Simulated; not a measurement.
# VNH3SOCl at 11 levels of theory: results, times and hardware

VNH3SOCl (SMILES [NH2][V]([OH])(=[S])[Cl]) has 8 atoms, and is taken here as neutral and with spin multiplicity 1. A run at the CCSD(T)/def2-TZVPP level (252 basis functions) took 9.1 s, on one NVIDIA H100 GPU and 2 threads of an AMD EPYC 7R13 (Zen 3).

Neighbour distances include: V–Cl 2.17 Å, V–S 1.99 Å, V–O 1.75 Å, V–N 1.80 Å. Single points, run with an electronic-structure code.

| Method | Basis | Energy (hartree) | Correlation energy (hartree) | HOMO–LUMO gap (eV) | Dipole (D) | Wall time | Hardware | Notes |
| --- | --- | --- | --- | --- | --- | --- | --- | --- |
| LDA | def2-TZVPP (252 functions) | −1928.50573 | – | 2.77 | – | 4.2 s | 2 threads, AMD EPYC 7R13 (Zen 3) |  |
| BLYP-D4 | def2-TZVPP (252 functions) | −1934.49647 | – | 2.78 | – | 4.9 s | 2 threads, AMD EPYC 7R13 (Zen 3) |  |
| B97M-V | def2-TZVPP (252 functions) | −1933.95838 | – | 3.15 | – | 14 s | 2 threads, AMD EPYC 7R13 (Zen 3) |  |
| r²SCAN-D4 | def2-TZVPP (252 functions) | −1934.31233 | – | 3.08 | 3.01 | 9.5 s | 2 threads, AMD EPYC 7R13 (Zen 3) | also forces |
| CAM-B3LYP-D4 | def2-TZVPP (252 functions) | −1934.43240 | – | 7.19 | – | 9.0 s | 2 threads, AMD EPYC 7R13 (Zen 3) |  |
| HSE06-D4 | def2-TZVPP (252 functions) | −1933.75385 | – | 4.07 | – | 8.1 s | 2 threads, AMD EPYC 7R13 (Zen 3) |  |
| PBE0-D4 | def2-TZVPP (252 functions) | −1933.78271 | – | 4.84 | – | 8.0 s | 2 threads, AMD EPYC 7R13 (Zen 3) |  |
| PBE-QIDH | def2-TZVPP (252 functions) | −1933.49424 | – | – | – | 13 s | 2 threads, AMD EPYC 7R13 (Zen 3) | 17 frozen orbitals |
| MP2 | def2-QZVPP (437 functions) | −1932.72636 | −1.61258 | – | – | 7.5 s | 1 × NVIDIA H100 + 2 threads, AMD EPYC 7R13 (Zen 3) | 17 frozen orbitals |
| RPA@PBE | def2-TZVPP (252 functions) | −1933.13037 | −2.17766 | – | – | 8.5 s | 2 threads, AMD EPYC 7R13 (Zen 3) | 17 frozen orbitals |
| CCSD(T) | def2-TZVPP (252 functions) | −1932.59595 | −1.52961 | – | – | 9.1 s | 1 × NVIDIA H100 + 2 threads, AMD EPYC 7R13 (Zen 3) | 17 frozen orbitals |

On like hardware and at like settings, B97M-V/def2-TZVPP took about 2.9 times as long as BLYP-D4/def2-TZVPP, PBE0-D4/def2-TZVPP about 1.6 times and PBE-QIDH/def2-TZVPP about 2.7 times. No ratio to BLYP-D4/def2-TZVPP is drawn for some of the others, because of different hardware or settings or possibly different loads on the hosts.

The CCSD(T)/def2-TZVPP run was launched with `dft run in.yaml --threads 2 --pin off --events-out ev --progress --plain --max-ram 22528MiB --backend cuda --devices 0, --max-vram 18GiB`.

Times are wall-clock times, each measured once on a host shared with other jobs, which makes it rough. Other jobs may have used the GPU too. The times of the program are those of a development build of December 2026. Unless noted, its times include a search for a lower state from other starts. The results hold for the settings shown, and need not be converged.
